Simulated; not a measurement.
The cost of calculations on ZnBHO

ZnBHO has 4 atoms, and is taken here with a charge of +1 and with spin multiplicity 2. A run at the CCSD(T)/def2-TZVPP level (140 basis functions) took 23 s, on 2 threads of an Arm Neoverse V1. Every run below took under a minute.

Neighbour distances: B–O 1.20 Å, B–H 1.17 Å. No bond of normal length joins BHO and Zn, which come within 3.56 Å. Single points, computed with an electronic-structure code. Settings: unrestricted. Hardware for each run: 2 threads of an Arm Neoverse V1.

Method     Basis                       Energy (hartree)  Correlation energy (hartree)  Wall time  Notes
PBE-D4     def2-TZVPP (140 functions)  −1879.42032       –                             9.5 s
r²SCAN-D4  def2-TZVPP (140 functions)  −1879.73277       –                             12 s
B3LYP-D4   def2-TZVPP (140 functions)  −1879.86972       –                             3.7 s
PBE0-D4    def2-TZVPP (140 functions)  −1879.44218       –                             2.9 s
ωB97M-V    def2-TZVPP (140 functions)  −1879.67834       –                             10 s
B2PLYP     def2-TZVPP (140 functions)  −1879.46471       –                             4.6 s      11 frozen orbitals
MP2        def2-QZVPP (244 functions)  −1878.60969       −0.83151                      9.5 s      11 frozen orbitals
CCSD(T)    def2-TZVPP (140 functions)  −1878.49537       −0.76288                      23 s       11 frozen orbitals

No ratio to PBE-D4/def2-TZVPP is drawn for the higher levels, because of different settings or searches for a lower state.

The CCSD(T)/def2-TZVPP run was launched with:
    dft run in.yaml --threads 2 --pin off --events-out ev --progress --plain --max-ram 4352MiB

Each time is the wall time of a single run on a host shared with other jobs, which makes it rough. The times of the program are those of a development build of December 2026. Unless noted, its times include a search for a lower state from other starts. Results belong to these settings; their convergence is not shown here.
